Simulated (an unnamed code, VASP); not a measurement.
Cu3Ga: results and run times by method

The system is a crystal of composition Cu3Ga. A relaxation of cell and atoms at the r²SCAN level (4 atoms, 12×12×12 k mesh) needed 72 s in the unnamed code, on 1 thread of an Arm Neoverse V2.

Starting cell: 4 atoms, space group Fm-3m, edges of 4.093 Å, angles of 60°, 12.12 Å³ per atom. Relaxation of cell and atoms, computed with the unnamed code. Settings: plane waves to 500 eV with PAW; a 12×12×12 k mesh; no spin polarisation. r²SCAN took 72 s on 1 thread of an Arm Neoverse V2. Result: relaxed volume 12.16 Å³/atom, no gap.

Another cell: 4 atoms, space group Fm-3m, edges of 4.083 Å, angles of 60°, 12.03 Å³ per atom. Single point with fields on a grid, run with VASP 6.6.1. Settings: plane waves to 600 eV with PAW (Cu, Ga_d); a 6×6×6 k mesh; no spin polarisation; PBEsol. Result: no gap, pressure 0.6 GPa.

A busy host probably lengthened the run of PBEsol.

The r²SCAN run was launched with:
    dft run input.yaml --threads 1 --pin off --max-ram 2560MiB --backend cpu --events-out ev --progress --plain --runs-dir out

Times are wall-clock times, each measured once on a shared host, where other jobs can slow it. The times of the unnamed code are those of a development build of December 2026. The results hold for the settings shown, and need not be converged.
